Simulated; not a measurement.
# C2H11GaGeOSi at 11 levels of theory: results, times and hardware

C2H11GaGeOSi (SMILES C[CH]([GaH2])O[SiH2][GeH3]) has 17 atoms, and is taken here as neutral and with spin multiplicity 1. A run at the CCSD(T)/def2-TZVPP level (385 basis functions) took 48 s, on one NVIDIA H100 GPU and 2 threads of an AMD EPYC 7R13 (Zen 3).

Neighbour distances include: Ge–Si 2.39 Å, Ga–C 1.98 Å, Si–O 1.66 Å, C–O 1.46 Å. Single points, run with an electronic-structure code. Each run used one NVIDIA H100 GPU and 2 threads of an AMD EPYC 7R13 (Zen 3).

| Method | Basis | Energy (hartree) | Correlation energy (hartree) | HOMO–LUMO gap (eV) | Dipole (D) | Wall time | Notes |
| --- | --- | --- | --- | --- | --- | --- | --- |
| LDA | def2-TZVPP (385 functions) | −4440.78657 | – | 3.87 | – | 10 s |  |
| BLYP-D4 | def2-TZVPP (385 functions) | −4449.55331 | – | 3.99 | – | 13 s |  |
| B97M-V | def2-TZVPP (385 functions) | −4448.63031 | – | 4.40 | – | 9.0 s |  |
| r²SCAN-D4 | def2-TZVPP (385 functions) | −4449.34374 | – | 4.52 | 1.32 | 9.0 s | also forces |
| BHLYP-D4 | def2-TZVPP (385 functions) | −4449.35804 | – | 7.95 | – | 4.3 s |  |
| HSE06-D4 | def2-TZVPP (385 functions) | −4448.64777 | – | 5.26 | – | 7.0 s |  |
| PBE0-D4 | def2-TZVPP (385 functions) | −4448.66459 | – | 6.02 | – | 7.0 s |  |
| B2PLYP | def2-TZVPP (385 functions) | −4448.48603 | – | – | – | 6.5 s | 26 frozen orbitals |
| MP2 | def2-QZVPP (749 functions) | −4446.49364 | −1.77174 | – | – | 22 s | 26 frozen orbitals |
| RPA@PBE | def2-TZVPP (385 functions) | −4446.51890 | −2.00831 | – | – | 9.5 s | 26 frozen orbitals |
| CCSD(T) | def2-TZVPP (385 functions) | −4445.93690 | −1.31416 | – | – | 48 s | 26 frozen orbitals |

No ratio to LDA/def2-TZVPP is drawn for the higher levels, because of different settings or a GPU on a shared host.

The CCSD(T)/def2-TZVPP run was launched with `dft run in.yaml --threads 2 --pin off --events-out ev --progress --plain --max-ram 32768MiB --backend cuda --devices 0, --max-vram 18GiB`.

Times are wall-clock times, each measured once on a shared host, where other jobs can slow it. Other jobs may have used the GPU too. The program was a development build of December 2026, and later builds may differ in speed. Unless noted, its times include a search for a lower state from other starts. The results hold for the settings shown, and need not be converged.
